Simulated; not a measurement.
# CH4S2Si at 4 levels of theory: results, times and hardware

CH4S2Si (SMILES CS[SiH]=S) has 8 atoms, and is taken here as neutral and with spin multiplicity 1. A run at the CCSD(T)/def2-SVP level (88 basis functions) took 16 s, on 1 thread of an AMD EPYC (Zen 3). Every run below took under a minute.

Neighbour distances: Si–S 1.95 to 2.10 Å, C–S 1.82 Å, Si–H 1.49 Å, C–H 1.10 Å. Single points, run with an electronic-structure code. Each one ran with 1 thread of an AMD EPYC (Zen 3).
- MP2 (def2-TZVPP, 213 functions; 16 frozen orbitals): 26 s; energy −1124.92085 hartree, correlation energy −0.63453 hartree
- CCSD(T) (def2-SVP, 88 functions; 16 frozen orbitals): 16 s; energy −1124.41767 hartree, correlation energy −0.55866 hartree

No ratio is drawn from the two times, since the runs differ in settings. A busy host probably lengthened the runs of MP2/def2-TZVPP and CCSD(T)/def2-SVP.

Neighbour distances at the start: Si–S 2.09 to 2.13 Å, C–S 1.79 Å, Si–H 1.44 Å, C–H 1.08 to 1.15 Å. Geometry optimisation, run with an electronic-structure code. Settings: def2-SVP (88 functions). B3LYP took 33 s on 2 threads of an Arm Neoverse V1. Result: energy −1126.11243 hartree, dipole 2.31 D.

Another geometry was used too. Neighbour distances: Si–S 1.98 to 2.13 Å, C–S 1.82 Å, Si–H 1.44 Å, C–H 1.08 to 1.09 Å. Single point, run with an electronic-structure code. Settings: def2-SVP (88 functions); no search from other starts. r²SCAN-D4 took 6.3 s on 1 thread of an AMD EPYC (Zen 3). Result: energy −1125.96027 hartree.

The CCSD(T)/def2-SVP run was launched with `dft run input.yaml --threads 1 --pin off --max-ram 2610MiB --events-out events.jsonl --progress --plain --runs-dir runs`.

Each time is the wall time of a single run on a host shared with other jobs, which makes it rough. The times of the program are those of a development build of December 2026. Unless noted, its times include a search for a lower state from other starts. The results hold for the settings shown, and need not be converged.
